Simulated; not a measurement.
# Al2N: results and run times by method

Al2N has 3 atoms, and is taken here with a charge of +1 and with spin multiplicity 3, which need not be its ground state. A run at the CCSDT(Q)/cc-pVTZ level (98 basis functions) finished in 51 s, on one NVIDIA H100 GPU and 2 threads of an AMD EPYC 7R13 (Zen 3). Every run below took under five minutes.

Neighbour distances: Al–N 1.71 Å. Single points, computed with an electronic-structure code.

| Method | Basis | Energy (hartree) | Correlation energy (hartree) | Wall time | Hardware | Notes |
| --- | --- | --- | --- | --- | --- | --- |
| PBE | cc-pVTZ (98 functions) | −538.99394 | – | 16 s | 1 × NVIDIA H100 + 2 threads, AMD EPYC 7R13 (Zen 3) | unrestricted |
| r²SCAN | cc-pVTZ (98 functions) | −539.24934 | – | 11 s | 1 × NVIDIA H100 + 2 threads, AMD EPYC 7R13 (Zen 3) | unrestricted; also forces |
| HF | cc-pVTZ (98 functions) | −538.05719 | – | 6.0 s | 1 thread, AMD EPYC 7R13 (Zen 3) | unrestricted |
| B3LYP | cc-pVTZ (98 functions) | −539.36588 | – | 6.0 s | 1 × NVIDIA H100 + 2 threads, AMD EPYC 7R13 (Zen 3) | unrestricted |
| ωB97M-V | cc-pVTZ (98 functions) | −539.28419 | – | 6.5 s | 1 × NVIDIA H100 + 2 threads, AMD EPYC 7R13 (Zen 3) | unrestricted; also forces |
| ωB97X-V | cc-pVTZ (98 functions) | −539.21458 | – | 6.5 s | 1 × NVIDIA H100 + 2 threads, AMD EPYC 7R13 (Zen 3) | unrestricted |
| B2PLYP | cc-pVTZ (98 functions) | −539.06494 | – | 6.0 s | 1 × NVIDIA H100 + 2 threads, AMD EPYC 7R13 (Zen 3) | 11 frozen orbitals; unrestricted |
| RPA@PBE | cc-pVTZ (98 functions) | −538.49398 | −0.46916 | 12 s | 1 × NVIDIA H100 + 2 threads, AMD EPYC 7R13 (Zen 3) | 11 frozen orbitals; unrestricted |
| SC-NEVPT2(8,6) | cc-pVDZ (50 functions) | −538.23130 | – | 9.5 s | 1 thread, Intel Xeon Platinum 8375C (Ice Lake) | frozen core; restricted open-shell |
| CCSD(T) | cc-pVTZ (98 functions) | −538.35179 | −0.29458 | 24 s | 1 × NVIDIA H100 + 2 threads, AMD EPYC 7R13 (Zen 3) | 11 frozen orbitals; unrestricted; also forces |
| CCSD(T) | def2-QZVPP (197 functions) | −538.38244 | −0.31170 | 71 s | 4 threads, Arm Neoverse V2 | 11 frozen orbitals; unrestricted |
| CCSDT(Q) | cc-pVTZ (98 functions) | −538.35377 | −0.29657 | 51 s | 1 × NVIDIA H100 + 2 threads, AMD EPYC 7R13 (Zen 3) | 11 frozen orbitals; unrestricted |

No ratio to PBE/cc-pVTZ is drawn for the higher levels, because of different hardware or settings or searches for a lower state. CCSDT(Q)/cc-pVTZ lies 1.98 millihartree below CCSD(T)/cc-pVTZ.

Another geometry was used too. Neighbour distances: Al–N 1.72 Å. Single points, computed with an electronic-structure code. Settings: def2-TZVP (105 functions); unrestricted; no search from other starts; started from an earlier run. Each run used 4 threads of an Intel Xeon at 2.5 GHz.

| Method | Energy (hartree) | Correlation energy (hartree) | Wall time | Notes |
| --- | --- | --- | --- | --- |
| PBE-D4 | −539.00704 | – | 1.5 s |  |
| MP2 | −538.32487 | −0.27235 | 1.4 s | 11 frozen orbitals |

No cost ratio is given, because of a start from an earlier run.

The CCSDT(Q)/cc-pVTZ run was launched with `dft run in.yaml --threads 2 --pin off --events-out ev --progress --plain --max-ram 24576MiB --backend cuda --devices 0, --max-vram 18GiB`.

Times are wall-clock times, each measured once on a shared host, where other jobs can slow it. Other jobs may have used the GPU too. The program was a development build of December 2026, and later builds may differ in speed. Unless noted, its times include a search for a lower state from other starts. The results hold for the settings shown, and need not be converged.
